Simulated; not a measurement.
# Timings for C2H4N2Te: BLYP, CCSD(T) and more

C2H4N2Te (SMILES C=NC(=N)[TeH]) has 9 atoms, and is taken here as neutral and with spin multiplicity 1. A run at the CCSD(T)/def2-TZVPP level (230 basis functions) finished in 2.4 min, on 4 threads of an Arm Neoverse V2. Every run below took under five minutes.

Neighbour distances include: C–Te 2.12 Å, C–N 1.26 to 1.39 Å, Te–H 1.66 Å, N–H 1.02 Å. Single points, computed with an electronic-structure code. Settings: core potential. Each run used 4 threads of an Arm Neoverse V2.

| Method | Basis | Energy (hartree) | Correlation energy (hartree) | HOMO–LUMO gap (eV) | Dipole (D) | Wall time | Notes |
| --- | --- | --- | --- | --- | --- | --- | --- |
| BLYP-D4 | def2-TZVPP (230 functions) | −456.08007 | – | 2.80 | – | 1.6 s |  |
| revPBE-D4 | def2-TZVPP (230 functions) | −456.19011 | – | 2.86 | – | 1.4 s |  |
| B97M-V | def2-TZVPP (230 functions) | −456.14071 | – | 3.31 | – | 7.5 s |  |
| r²SCAN-D4 | def2-TZVPP (230 functions) | −456.16700 | – | 3.22 | 2.91 | 3.3 s | also forces |
| HSE06-D4 | def2-TZVPP (230 functions) | −455.95006 | – | 4.05 | – | 2.4 s |  |
| LC-ωPBE | def2-TZVPP (230 functions) | −456.06346 | – | 9.61 | – | 1.9 s |  |
| PBE0-D4 | def2-TZVPP (230 functions) | −455.96187 | – | 4.82 | – | 2.2 s |  |
| PBE-QIDH | def2-TZVPP (230 functions) | −455.75705 | – | – | – | 4.5 s | 8 frozen orbitals |
| MP2 | def2-QZVPP (430 functions) | −455.38005 | −1.39061 | – | – | 17 s | 8 frozen orbitals |
| RPA@PBE | def2-TZVPP (230 functions) | −455.64811 | −1.73108 | – | – | 5.5 s | 8 frozen orbitals |
| CCSD(T) | def2-TZVPP (230 functions) | −455.20501 | −1.22593 | – | – | 2.4 min | 8 frozen orbitals |

On like hardware and at like settings, PBE-QIDH/def2-TZVPP took about 2.8 times as long as BLYP-D4/def2-TZVPP, RPA@PBE/def2-TZVPP about 3.4 times and CCSD(T)/def2-TZVPP about 89 times. No ratio to BLYP-D4/def2-TZVPP is drawn for r²SCAN-D4/def2-TZVPP or MP2/def2-QZVPP, since the runs differ in settings.

The CCSD(T)/def2-TZVPP run was launched with `dft run in.yaml --threads 4 --pin off --events-out ev --progress --plain --max-ram 10444MiB`.

Each time is the wall time of a single run on a shared host, where other jobs can slow it. The program was a development build of December 2026, and later builds may differ in speed. Unless noted, its times include a search for a lower state from other starts. Results belong to these settings; their convergence is not shown here.
